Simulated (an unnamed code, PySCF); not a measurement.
# The cost of calculations on C2H6OZn

C2H6OZn has 10 atoms, and is taken here as neutral and with spin multiplicity 1. A run at the CCSD(T)/def2-QZVPP level (443 basis functions) needed 29 s in the unnamed code, on one NVIDIA H100 GPU and 2 threads of an AMD EPYC 7R13 (Zen 3).

Neighbour distances include: Zn–O 1.78 Å, Zn–C 1.94 Å, C–C 1.53 Å, O–H 0.96 Å. Single points, run with the unnamed code.

| Method | Basis | Energy (hartree) | Dipole (D) | Wall time | Hardware | Notes |
| --- | --- | --- | --- | --- | --- | --- |
| PBE-D4 | def2-TZVPP | −1934.06828 | 1.79 | 1.7 s | 1 × NVIDIA H100 + 2 threads, AMD EPYC 7R13 (Zen 3) | also forces |
| r²SCAN-D4 | def2-TZVPP | −1934.42227 | 1.84 | 1.9 s | 1 × NVIDIA H100 + 2 threads, AMD EPYC 7R13 (Zen 3) | also forces |
| B3LYP-D4 | def2-TZVPP | −1934.59015 | 1.90 | 1.7 s | 1 × NVIDIA H100 + 2 threads, AMD EPYC 7R13 (Zen 3) | also forces |
| PBE0-D4 | def2-TZVPP | −1934.09636 | 1.88 | 2.0 s | 1 × NVIDIA H100 + 2 threads, AMD EPYC 7R13 (Zen 3) | also forces |
| ωB97M-V | def2-TZVPP | −1934.35034 | 1.85 | 2.8 s | 1 × NVIDIA H100 + 2 threads, AMD EPYC 7R13 (Zen 3) | also forces |
| PBE-QIDH | def2-TZVPP | −1933.94315 | – | 2.2 s | 1 × NVIDIA H100 + 2 threads, AMD EPYC 7R13 (Zen 3) |  |
| MP2 | def2-TZVPP | −1933.41053 | – | 1.3 s | 1 × NVIDIA H100 + 2 threads, AMD EPYC 7R13 (Zen 3) |  |
| CCSD(T) | def2-TZVPP | −1933.09491 | – | 85 s | 8 threads, Arm Neoverse V1 |  |
| CCSD(T) | def2-TZVPP | −1933.39210 | – | 4.7 s | 1 × NVIDIA H100 + 2 threads, AMD EPYC 7R13 (Zen 3) |  |
| CCSD(T) | def2-QZVPP (443 functions) | −1933.53105 | – | 29 s | 1 × NVIDIA H100 + 2 threads, AMD EPYC 7R13 (Zen 3) |  |

No ratio to PBE-D4/def2-TZVPP is drawn for the higher levels, because of different hardware or settings or a GPU on a shared host.

Another geometry was used too. Neighbour distances include: Zn–O 1.78 Å, Zn–C 1.93 Å, C–C 1.53 Å, O–H 0.96 Å. Single points, computed with the unnamed code. Settings: def2-TZVPP. Hardware for each run: 4 threads of an Intel Xeon Platinum 8175M (Skylake).

| Method | Energy (hartree) | Correlation energy (hartree) | HOMO–LUMO gap (eV) | Wall time | Notes |
| --- | --- | --- | --- | --- | --- |
| BLYP-D4 | −1934.56280 | – | 5.16 | 2.0 s |  |
| RPA@PBE | −1933.51468 | −1.62388 | – | 4.7 s | 12 frozen orbitals |

On like hardware and at like settings, RPA@PBE took about 2.3 times as long as BLYP-D4.

Neighbour distances include: Zn–O 1.78 Å, Zn–C 1.93 Å, C–C 1.53 Å, O–H 0.96 Å. Single points, run with PySCF 2.14.0. Settings: density fitting. Each one ran with 2 threads of an Intel Xeon Platinum 8259CL (Cascade Lake).

| Method | Basis | Energy (hartree) | Correlation energy (hartree) | HOMO–LUMO gap (eV) | Dipole (D) | Notes |
| --- | --- | --- | --- | --- | --- | --- |
| PBE-D4 | def2-TZVPP (241 functions) | −1934.06814 | – | 5.26 | 1.81 |  |
| r²SCAN-D4 | def2-TZVPP (241 functions) | −1934.42254 | – | 5.95 | 1.86 |  |
| ωB97M-V | def2-TZVPP (241 functions) | −1934.35080 | – | 10.94 | 1.89 |  |
| B2PLYP | def2-TZVPP (241 functions) | −1934.21694 | – | – | – | 8 frozen orbitals |
| MP2 | def2-TZVPP (241 functions) | −1933.41067 | −1.44976 | – | – | 8 frozen orbitals |
| CCSD(T) | def2-TZVP (177 functions) | −1933.20695 | −1.25008 | – | – | 8 frozen orbitals |

The CCSD(T)/def2-TZVP run was launched with `python input.py`.

Times are wall-clock times, each measured once on a shared host, where other jobs can slow it. Other jobs may have used the GPU too. The unnamed code was a development build of December 2026, and later builds may differ in speed. Unless noted, its times include a search for a lower state from other starts. The results hold for the settings shown, and need not be converged.
